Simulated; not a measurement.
# Timings for C2HAlN: r²SCAN, CCSD(T) and more

C2HAlN (SMILES N=C=[C][Al]) has 5 atoms, and is taken here as neutral and with spin multiplicity 2. A run at the CCSD(T)/def2-SVP level (65 basis functions) took 26 s, on 1 thread of an Intel Xeon at 2.5 GHz (Skylake/Cascade Lake). Every run below took under five minutes.

Neighbour distances: Al–C 1.96 Å, C–N 1.26 Å, C–C 1.28 Å, N–H 1.02 Å. Single points, run with an electronic-structure code. Settings: unrestricted. Hardware for each run: 1 thread of an Intel Xeon at 2.5 GHz (Skylake/Cascade Lake).

| Method | Basis | Energy (hartree) | Correlation energy (hartree) | Wall time | Notes |
| --- | --- | --- | --- | --- | --- |
| MP2 | def2-TZVPP (149 functions) | −373.15017 | −0.50024 | 90 s | 8 frozen orbitals |
| CCSD(T) | def2-SVP (65 functions) | −372.88171 | −0.46814 | 26 s | 8 frozen orbitals |

No ratio is drawn from the two times, since the runs differ in settings. ⟨S²⟩ of the unrestricted determinant reaches 0.98, against 0.75 for a pure spin state.

Another geometry was used too. Neighbour distances: Al–C 1.88 Å, C–N 1.23 Å, C–C 1.28 Å, N–H 1.01 Å. Single point, run with an electronic-structure code. Settings: def2-SVP (65 functions); unrestricted; no search from other starts. r²SCAN-D4 took 5.7 s on 1 thread of an Intel Xeon at 2.5 GHz (Skylake/Cascade Lake). Result: energy −373.59362 hartree.

The CCSD(T)/def2-SVP run was launched with `dft run input.yaml --threads 1 --pin off --max-ram 2610MiB --events-out events.jsonl --progress --plain --runs-dir runs`.

Times are wall-clock times, each measured once on a shared host, where other jobs can slow it. The program was a development build of December 2026, and later builds may differ in speed. Unless noted, its times include a search for a lower state from other starts. The results hold for the settings shown, and need not be converged.
